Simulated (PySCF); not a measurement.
# The cost of calculations on C5H10BBr

C5H10BBr (SMILES BrC1CBCCC1) has 17 atoms, and is taken here as neutral and with spin multiplicity 1. An NMR calculation at the PBE0/pcSseg-1 level (193 basis functions) needed 26 s in PySCF, on 1 thread of an Arm Neoverse V2.

Neighbour distances include: C–Br 1.99 Å, C–C 1.52 to 1.53 Å, B–C 1.57 to 1.58 Å, C–H 1.09 to 1.10 Å. NMR calculations with field gradients, computed with PySCF 2.14.0 (with in-house routines). Settings: pcSseg-1 (193 functions); density fitting. Hardware for each run: 1 thread of an Arm Neoverse V2.

| Method | Mean C shielding (ppm) | Mean H shielding (ppm) | HOMO–LUMO gap (eV) | Wall time | Notes |
| --- | --- | --- | --- | --- | --- |
| HCTH407 | 137.7 | 28.73 | 4.75 | 23 s | continuum solvent, water; also a triplet excitation |
| PBE0 | 143.1 | 28.94 | 6.42 | 26 s |  |

No cost ratio is given, since the runs differ in settings.

Times are wall-clock times, each measured once on a host shared with other jobs, which makes it rough. The results hold for the settings shown, and need not be converged.
